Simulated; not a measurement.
# CH2AgBrSi at 3 levels of theory: results, times and hardware

CH2AgBrSi (SMILES C=[Si](Br)[Ag]) has 6 atoms, and is taken here as neutral and with spin multiplicity 3, which need not be its ground state. A run at the PBE0/def2-TZVPD level (195 basis functions) took 69 s, on 2 threads of an Arm Neoverse V1. Every run below took under five minutes.

Neighbour distances: Ag–Si 2.44 Å, Si–Br 2.44 Å, Si–C 1.85 Å, C–H 1.08 Å. Single points, computed with an electronic-structure code. Settings: unrestricted. Each run used 2 threads of an Arm Neoverse V1.
- r²SCAN-D4 (def2-SVP, 105 functions; no search from other starts; core potential): 5.4 s; energy −3049.44130 hartree
- HF (STO-3G, 61 functions): 42 s; energy −8015.37602 hartree

No ratio is drawn from the two times, since the runs differ in settings. ⟨S²⟩ of the unrestricted determinant reaches 2.92, against 2.00 for a pure spin state.

Another geometry was used too. Neighbour distances: Ag–Si 2.38 Å, Si–Br 2.27 Å, Si–C 1.73 Å, C–H 1.10 Å. Single point, run with an electronic-structure code. Settings: def2-TZVPD (195 functions); unrestricted; core potential. PBE0 took 69 s on 2 threads of an Arm Neoverse V1. Result: energy −3049.43177 hartree.

The PBE0/def2-TZVPD run was launched with `dft run input.yaml --threads 2 --pin off --max-ram 4350MiB --events-out events.jsonl --progress --plain --runs-dir runs`.

Times are wall-clock times, each measured once on a shared host, where other jobs can slow it. The times of the program are those of a development build of December 2026. Unless noted, its times include a search for a lower state from other starts. Results belong to these settings; their convergence is not shown here.
